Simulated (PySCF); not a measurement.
What ωB97X-D and PBE0 cost for C4H12NPSi2

C4H12NPSi2 (SMILES [SiH3]N([SiH3])P1CC=CC1) has 20 atoms, and is taken here as neutral and with spin multiplicity 1. An NMR calculation at the PBE0/pcSseg-1 level (217 basis functions) finished in 44 s in PySCF, on 1 thread of an Arm Neoverse V1. Every run below took under a minute.

Neighbour distances include: P–N 1.75 Å, Si–N 1.76 Å, C–P 1.87 Å, C–C 1.34 to 1.50 Å. NMR calculations, computed with PySCF 2.14.0 (with in-house routines). Settings: pcSseg-1 (217 functions); density fitting. Each one ran with 1 thread of an Arm Neoverse V1.

Method   Mean C shielding (ppm)  Mean H shielding (ppm)  HOMO–LUMO gap (eV)  Wall time  Notes
PBE0     95.1                    27.11                   7.10                44 s       continuum solvent, chloroform
ωB97X-D  95.2                    27.35                   10.67               52 s

No ratio is drawn from the two times, since the runs differ in settings.

Each time is the wall time of a single run on a shared host, where other jobs can slow it. The results hold for the settings shown, and need not be converged.
